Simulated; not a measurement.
# What PBE and PBE0 cost for C10H11F9N2O6S3

C10H11F9N2O6S3 (SMILES CCn1cc[n+](C)c1.O=S(=O)([C-](S(=O)(=O)C(F)(F)F)S(=O)(=O)C(F)(F)F)C(F)(F)F) has 41 atoms, and is taken here as neutral and with spin multiplicity 3, which need not be its ground state. A run at the PBE0-D4/def2-SVP level (487 basis functions) finished in 14 s, on one NVIDIA H100 GPU and 2 threads of an AMD EPYC 7R13 (Zen 3).

Neighbour distances include: S–O 1.46 to 1.48 Å, C–S 1.70 to 1.90 Å, C–F 1.32 to 1.35 Å, C–N 1.34 to 1.47 Å. No bond of normal length joins C6H11N2 and C4F9O6S3, which come within 2.17 Å. Single points, run with an electronic-structure code. Settings: def2-SVP (487 functions); unrestricted; no search from other starts; density fitting. Hardware for each run: one NVIDIA H100 GPU and 2 threads of an AMD EPYC 7R13 (Zen 3).
- PBE-D4 (started from an earlier run): 13 s; energy −3037.21460 hartree
- PBE0-D4: 14 s; energy −3037.27303 hartree

No ratio is drawn from the two times, since the runs differ in settings. A busy host probably lengthened the run of PBE-D4.

The PBE0-D4 run was launched with `dft run in.yaml --threads 2 --pin off --events-out ev --progress --plain --max-ram 32768MiB --backend cuda --devices 0, --max-vram 18GiB`.

Each time is the wall time of a single run on a shared host, where other jobs can slow it. Other jobs may have used the GPU too. The times of the program are those of a development build of December 2026. The results hold for the settings shown, and need not be converged.
